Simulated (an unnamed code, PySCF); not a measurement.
# C4H5N: r²SCAN and B3LYP

C4H5N (SMILES c1cc[nH]c1) has 10 atoms, and is taken here as neutral and with spin multiplicity 3, which need not be its ground state. A run at the B3LYP-D4/def2-TZVP level (185 basis functions) needed 1.9 min in PySCF, on 8 threads of an Intel Xeon at 2.5 GHz (Skylake/Cascade Lake).

Neighbour distances: C–N 1.37 Å, C–C 1.37 to 1.42 Å, N–H 1.00 Å, C–H 1.08 Å. Single point, computed with PySCF 2.14.0. Settings: def2-TZVP (185 functions); unrestricted; density fitting. B3LYP-D4 took 1.9 min on 8 threads of an Intel Xeon at 2.5 GHz (Skylake/Cascade Lake). Result: energy −210.10237 hartree, dipole 1.27 D.

Another geometry was used too. Neighbour distances: C–N 1.36 Å, C–C 1.37 to 1.41 Å, N–H 1.01 Å, C–H 1.07 Å. Single point, computed with the unnamed code. Settings: def2-SVP (95 functions); unrestricted; no search from other starts; r²SCAN-D4. Result: energy −209.72996 hartree.

The B3LYP-D4/def2-TZVP run was launched with `python input.py`.

Each time is the wall time of a single run on a shared host, where other jobs can slow it. Results belong to these settings; their convergence is not shown here.
